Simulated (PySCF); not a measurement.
# Timings for C2H5F3N2OSi2: KT2 and PBE0

C2H5F3N2OSi2 has 15 atoms, and is taken here as neutral and with spin multiplicity 1. An NMR calculation at the PBE0/pcSseg-1 level (209 basis functions) needed 40 s in PySCF, on 1 thread of an Arm Neoverse V2. Every run below took under a minute.

Neighbour distances include: Si–Si 2.53 Å, Si–N 1.73 to 1.75 Å, Si–C 1.95 Å, C–F 1.32 to 1.34 Å. NMR calculations, run with PySCF 2.14.0 (with in-house routines). Settings: pcSseg-1 (209 functions); density fitting. Each one ran with 1 thread of an Arm Neoverse V2.
- KT2: 45 s; mean C shielding 19.3 ppm, mean H shielding 27.38 ppm, HOMO–LUMO gap 2.77 eV
- PBE0 (also field gradients): 40 s; mean C shielding 11.3 ppm, mean H shielding 27.65 ppm, HOMO–LUMO gap 5.13 eV

No cost ratio is given, since the runs differ in settings.

Times are wall-clock times, each measured once on a shared host, where other jobs can slow it. Results belong to these settings; their convergence is not shown here.
